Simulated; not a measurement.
# What PBE and HSE06 cost for Si16C17H4O

The system is a slab of composition Si16C17H4O. A run at the HSE06-D3(BJ) level (38 atoms, 3×2×1 k mesh) needed 1.8 min, on 8 threads of an Intel Xeon Platinum 8488C (Sapphire Rapids).

Cell: 38 atoms, edges of 6.166, 8.720 and 20.124 Å, angles of 90°. Single points, run with an electronic-structure code. Settings: a 3×2×1 k mesh; no spin polarisation. Hardware for each run: 8 threads of an Intel Xeon Platinum 8488C (Sapphire Rapids).
- PBE-D3(BJ) (plane waves to 420 eV with PAW; also forces): 5.5 s; gap 0.33 eV, largest force 3.408 eV/Å
- revPBE-D3(BJ) (plane waves to 420 eV with PAW; also forces): 4.1 s; gap 0.33 eV, largest force 3.417 eV/Å
- r²SCAN+rVV10 (plane waves to 500 eV with PAW; also forces): 81 s; gap 0.46 eV, largest force 3.805 eV/Å
- HSE06-D3(BJ) (plane waves to 420 eV with PAW): 1.8 min; gap 0.94 eV

No ratio to PBE-D3(BJ) is drawn for r²SCAN+rVV10 or HSE06-D3(BJ), since the runs differ in settings. From PBE-D3(BJ) to HSE06-D3(BJ) the gap goes from 0.33 to 0.94 eV. The forces show that the atoms are well away from equilibrium.

The HSE06-D3(BJ) run was launched with `dft run input.yaml --threads 8 --pin off --max-ram 15360MiB --backend cpu --events-out ev --progress --plain --runs-dir out`.

Each time is the wall time of a single run on a shared host, where other jobs can slow it. The times of the program are those of a development build of December 2026. Gaps lie between the cell's highest filled and lowest empty level on the k mesh. Results belong to these settings; their convergence is not shown here.
